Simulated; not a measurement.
How long does HSE06 take for Zn16Sn14Si2P32?

The system is a supercell of composition Zn16Sn14Si2P32. A run at the HSE06 level (64 atoms, 1×1×1 shifted k mesh) took 54 s, on one NVIDIA H100 GPU and 4 threads of an AMD EPYC 7R13 (Zen 3). Every run below took under a minute.

Cell: 64 atoms, edges of 11.244, 11.244 and 11.281 Å, angles of 90°, 22.28 Å³ per atom. Single point with forces, populations and analysis of states, run with an electronic-structure code. Settings: plane waves to 420 eV with PAW; a 1×1×1 shifted k mesh; no spin polarisation; symmetry off. HSE06 took 54 s on one NVIDIA H100 GPU and 4 threads of an AMD EPYC 7R13 (Zen 3). Result: gap 2.33 eV, largest force 0.374 eV/Å.

Starting cell: 64 atoms, edges of 11.244, 11.244 and 11.281 Å, angles of 90°, 22.28 Å³ per atom. Its atoms' positions may differ from those above. Relaxation of the atoms, computed with an electronic-structure code. Further output: populations. Settings: plane waves to 420 eV with PAW; a 1×1×1 shifted k mesh; no spin polarisation; symmetry off. PBEsol took 11 s on one NVIDIA H100 GPU and 4 threads of an AMD EPYC 7R13 (Zen 3). Result: gap 1.40 eV.

The HSE06 run was launched with:
    dft run in.yaml --threads 4 --pin off --max-ram 61750MiB --runs-dir r --events-out ev --progress --plain --backend cuda --devices 0, --max-vram 37GiB

Times are wall-clock times, each measured once on a shared host, where other jobs can slow it. Other jobs may have used the GPU too. The times of the program are those of a development build of December 2026. Gaps lie between the cell's highest filled and lowest empty level on the k mesh. The results hold for the settings shown, and need not be converged.
